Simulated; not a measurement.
# The cost of calculations on C3H8SSi

C3H8SSi (SMILES CC1C[SiH2]S1) has 13 atoms, and is taken here as neutral and with spin multiplicity 1. A run at the CCSD(T)/def2-TZVPP level (289 basis functions) finished in 3.2 min, on 4 threads of an Arm Neoverse V2. Every run below took under five minutes.

Neighbour distances include: Si–S 2.13 Å, C–S 1.87 Å, Si–C 1.88 Å, C–C 1.51 to 1.54 Å. Single points, computed with an electronic-structure code. Hardware for each run: 4 threads of an Arm Neoverse V2.

| Method | Basis | Energy (hartree) | Correlation energy (hartree) | HOMO–LUMO gap (eV) | Dipole (D) | Wall time | Notes |
| --- | --- | --- | --- | --- | --- | --- | --- |
| PBE-D4 | def2-TZVPP (289 functions) | −806.42021 | – | 4.73 | 1.96 | 2.8 s | also forces |
| r²SCAN-D4 | def2-TZVPP (289 functions) | −806.77410 | – | 5.32 | 2.06 | 5.5 s | also forces |
| B3LYP-D4 | def2-TZVPP (289 functions) | −806.96087 | – | 6.31 | 1.96 | 5.5 s | also forces |
| PBE0-D4 | def2-TZVPP (289 functions) | −806.50364 | – | 6.76 | – | 3.4 s |  |
| ωB97X-V | def2-TZVPP (289 functions) | −806.76370 | – | 11.08 | – | 8.5 s |  |
| B2PLYP | def2-TZVPP (289 functions) | −806.53446 | – | – | – | 6.0 s | 13 frozen orbitals |
| MP2 | def2-QZVPP (551 functions) | −805.70271 | −0.87292 | – | – | 26 s | 13 frozen orbitals |
| CCSD(T) | def2-TZVPP (289 functions) | −805.71592 | −0.91162 | – | – | 3.2 min | 13 frozen orbitals |

With matching settings and hardware, r²SCAN-D4/def2-TZVPP took about 2.0 times as long as PBE-D4/def2-TZVPP, and B3LYP-D4/def2-TZVPP about 2.0 times. No ratio to PBE-D4/def2-TZVPP is drawn for the other higher levels, since the runs differ in settings.

The CCSD(T)/def2-TZVPP run was launched with `dft run in.yaml --threads 4 --pin off --events-out ev --progress --plain --max-ram 10444MiB`.

Times are wall-clock times, each measured once on a shared host, where other jobs can slow it. The times of the program are those of a development build of December 2026. Unless noted, its times include a search for a lower state from other starts. The results hold for the settings shown, and need not be converged.
